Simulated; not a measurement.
# The cost of calculations on BGeH2ClF

BGeH2ClF has 6 atoms, and is taken here with a charge of +1 and with spin multiplicity 1. A run at the CCSD(T)/def2-TZVP level (159 basis functions) needed 32 s, on 2 threads of an Intel Xeon Platinum 8259CL (Cascade Lake).

Neighbour distances: Ge–Cl 2.58 Å, Ge–F 1.72 Å, B–Cl 1.82 Å, B–H 1.19 Å. Single points, computed with an electronic-structure code. Each run used 2 threads of an Intel Xeon Platinum 8259CL (Cascade Lake).

| Method | Basis | Energy (hartree) | Correlation energy (hartree) | HOMO–LUMO gap (eV) | Wall time | Notes |
| --- | --- | --- | --- | --- | --- | --- |
| PBE0 | def2-TZVPD (195 functions) | −2662.38179 | – | 5.83 | 6.3 s | also forces |
| CCSD(T) | def2-TZVP (159 functions) | −2660.81295 | −0.79978 | – | 32 s | 16 frozen orbitals |

No cost ratio is given, since the runs differ in settings.

Another geometry was used too. Neighbour distances: Ge–Cl 2.38 Å, Ge–F 1.75 Å, B–Cl 1.71 Å, B–H 1.17 Å. Single point, computed with an electronic-structure code. Settings: def2-SVP (88 functions); no search from other starts. r²SCAN-D4 took 2.1 s on 2 threads of an Intel Xeon Platinum 8259CL (Cascade Lake). Result: energy −2662.23602 hartree, HOMO–LUMO gap 3.95 eV.

The CCSD(T)/def2-TZVP run was launched with `dft run input.yaml --threads 2 --pin off --max-ram 4350MiB --events-out events.jsonl --progress --plain --runs-dir runs`.

Times are wall-clock times, each measured once on a shared host, where other jobs can slow it. The times of the program are those of a development build of December 2026. Unless noted, its times include a search for a lower state from other starts. The results hold for the settings shown, and need not be converged.
